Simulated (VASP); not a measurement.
Timings for LaPd: PBE and r²SCAN

The system is a crystal of composition LaPd. A run at the r²SCAN level (2 atoms, 7×7×7 k mesh) needed 69 s in VASP, with 1 MPI rank on an AMD EPYC 9R14 (Zen 4).

Starting cell: 2 atoms, space group Pm-3m, edges of 3.591 Å, angles of 90°, 23.16 Å³ per atom. Relaxation of cell and atoms, run with VASP 6.6.1. Settings: plane waves to 500 eV with PAW (La, Pd); a 5×5×5 k mesh; no spin polarisation. PBE+U (U = 4 eV on Pd) took 26 s with 1 MPI rank on an AMD EPYC 7R13 (Zen 3). Result: relaxed volume 24.49 Å³/atom, no gap.

Another cell: 2 atoms, space group Pm-3m, edges of 3.598 Å, angles of 90°, 23.28 Å³ per atom. Single point with fields on a grid, computed with VASP 6.6.1. Settings: plane waves to 550 eV with PAW (La, Pd); a 7×7×7 k mesh; no spin polarisation. r²SCAN took 69 s with 1 MPI rank on an AMD EPYC 9R14 (Zen 4). Result: no gap, pressure 5.0 GPa.

The time of r²SCAN includes a first step with PBE, which took 14 s.

Each step of the r²SCAN run was launched with:
    mpirun -np 1 vasp_std > vasp.out

Each time is the wall time of a single run on a host shared with other jobs, which makes it rough. Results belong to these settings; their convergence is not shown here.
